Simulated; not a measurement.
# C2H4Al: results and run times by method

C2H4Al (SMILES [CH2+][CH2][Al]) has 7 atoms, and is taken here with a charge of +1 and with spin multiplicity 1. A run at the r²SCAN-D4/def2-SVP level (66 basis functions) needed 2.5 s, on 1 thread of an Intel Xeon at 2.5 GHz (Skylake/Cascade Lake). Every run below took under ten seconds.

Neighbour distances: Al–C 2.22 Å, C–C 1.36 Å, C–H 1.08 to 1.10 Å. Single points, computed with an electronic-structure code. Each run used 1 thread of an Intel Xeon at 2.5 GHz (Skylake/Cascade Lake).
- r²SCAN-D4 (def2-SVP, 66 functions; no search from other starts): 2.5 s; energy −320.51869 hartree
- HF (STO-3G, 23 functions): 0.29 s; energy −315.95379 hartree

No ratio is drawn from the two times, since the runs differ in settings.

The r²SCAN-D4/def2-SVP run was launched with `dft run input.yaml --threads 1 --pin off --max-ram 2610MiB --events-out events.jsonl --progress --plain --runs-dir runs`.

Each time is the wall time of a single run on a host shared with other jobs, which makes it rough. The times of the program are those of a development build of December 2026. Unless noted, its times include a search for a lower state from other starts. The results hold for the settings shown, and need not be converged.
